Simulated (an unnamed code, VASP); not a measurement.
Timings for Mg2CdO3: PBE, HSE06 and more

The system is a crystal of composition Mg2CdO3. A run at the HSE06 level (6 atoms, 6×6×4 k mesh) took 25 min in the unnamed code, on 1 thread of an Arm Neoverse N1.

Cell: 6 atoms, space group P-3m1, edges of 3.118, 3.118 and 7.786 Å, angles of 90°, 90° and 120°, 10.93 Å³ per atom. Single points with forces, stress, bands on a path, DOS and populations, run with the unnamed code. Settings: plane waves to 420 eV with PAW; no spin polarisation. Each run used 1 thread of an Arm Neoverse N1.

Method  k mesh   Gap (eV)  Pressure (GPa)  Largest force (eV/Å)  Wall time  Notes
PBE     12×12×4  1.95      0.0             0.002                 1.9 min    also Bader charges and fields on a grid
HSE06   6×6×4    3.41      −5.6            0.257                 25 min

No cost ratio is given, since the runs differ in settings.

Another cell: 12 atoms, space group Cmc2_1, edges of 5.931, 5.931 and 5.351 Å, angles of 90°, 90° and 59.8°, 13.56 Å³ per atom. Single points with forces and stress, run with VASP 6.6.1. Settings: plane waves to 520 eV with PAW (Cd, Mg, O); a 6×6×6 k mesh; no spin polarisation.

Method  Gap (eV)  Pressure (GPa)  Largest force (eV/Å)  Notes
PBE     1.87      0.0             0.009                 also bands on a path
r²SCAN  2.33      −3.8            0.024

The gap is 0.46 eV wider with r²SCAN than with PBE.

The HSE06 run was launched with:
    dft run input.yaml --threads 1 --pin off --max-ram 2560MiB --backend cpu --events-out ev --progress --plain --runs-dir out

Times are wall-clock times, each measured once on a host shared with other jobs, which makes it rough. The times of the unnamed code are those of a development build of December 2026. Gaps are read on the k mesh, which can miss the band edges. Results belong to these settings; their convergence is not shown here.
